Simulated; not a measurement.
# TiO2 at 3 levels of theory: results, times and hardware

The system is a periodic cell of composition TiO2. A run at the HSE06 level (216 atoms, 1×1×1 shifted k mesh) needed 9.0 min, on one NVIDIA GB300 GPU and 8 threads of an Arm Neoverse V2. Every run below took under ten minutes.

Cell: 216 atoms, space group P4_2/mnm, edges of 13.774, 13.774 and 11.755 Å, angles of 90°, 10.33 Å³ per atom. Single points with forces, populations and analysis of states, computed with an electronic-structure code. Settings: a 1×1×1 shifted k mesh; no spin polarisation; symmetry off. Hardware for each run: one NVIDIA GB300 GPU and 8 threads of an Arm Neoverse V2.

| Method | Basis | Gap (eV) | Largest force (eV/Å) | Wall time | Notes |
| --- | --- | --- | --- | --- | --- |
| PBEsol | PAW, 420 eV | 2.03 | 0.003 | 70 s | also stress |
| r²SCAN | PAW, 500 eV | 2.42 | 0.019 | 98 s |  |
| HSE06 | PAW, 420 eV | 3.58 | 0.133 | 9.0 min |  |

No ratio to PBEsol is drawn for r²SCAN or HSE06, since the runs differ in settings. From PBEsol to HSE06 the gap goes from 2.03 to 3.58 eV.

The HSE06 run was launched with `dft run in.yaml --threads 8 --pin off --max-ram 118750MiB --runs-dir r --events-out ev --progress --plain --backend cuda --devices 0,`.

Times are wall-clock times, each measured once on a host shared with other jobs, which makes it rough. Other jobs may have used the GPU too. The times of the program are those of a development build of December 2026. Gaps are read on the k mesh, which can miss the band edges. The results hold for the settings shown, and need not be converged.
